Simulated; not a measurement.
# The cost of calculations on Ca31NbF64

The system is a supercell of composition Ca31NbF64 with a charge of +3 per cell. A run at the HSE06 level (96 atoms, 1×1×1 shifted k mesh) needed 30 s, on one NVIDIA GB200 GPU and 8 threads of an Arm Neoverse V2. Every run below took under a minute.

Cell: 96 atoms, edges of 10.843 Å, angles of 90°, 13.28 Å³ per atom. Single points with forces, populations and analysis of states, run with an electronic-structure code. Settings: a 1×1×1 shifted k mesh; no spin polarisation; symmetry off. Each one ran with one NVIDIA GB200 GPU and 8 threads of an Arm Neoverse V2.

| Method | Basis | Gap (eV) | Largest force (eV/Å) | Wall time |
| --- | --- | --- | --- | --- |
| r²SCAN | PAW, 500 eV | 3.92 | 0.079 | 4.4 s |
| HSE06 | PAW, 420 eV | 5.36 | 0.262 | 30 s |

No ratio is drawn from the two times, since the runs differ in settings.

The HSE06 run was launched with `dft run in.yaml --threads 8 --pin off --max-ram 118750MiB --runs-dir r --events-out ev --progress --plain --backend cuda --devices 0, --max-vram 170GiB`.

Each time is the wall time of a single run on a shared host, where other jobs can slow it. Other jobs may have used the GPU too. The times of the program are those of a development build of December 2026. Gaps lie between the cell's highest filled and lowest empty level on the k mesh. The results hold for the settings shown, and need not be converged.
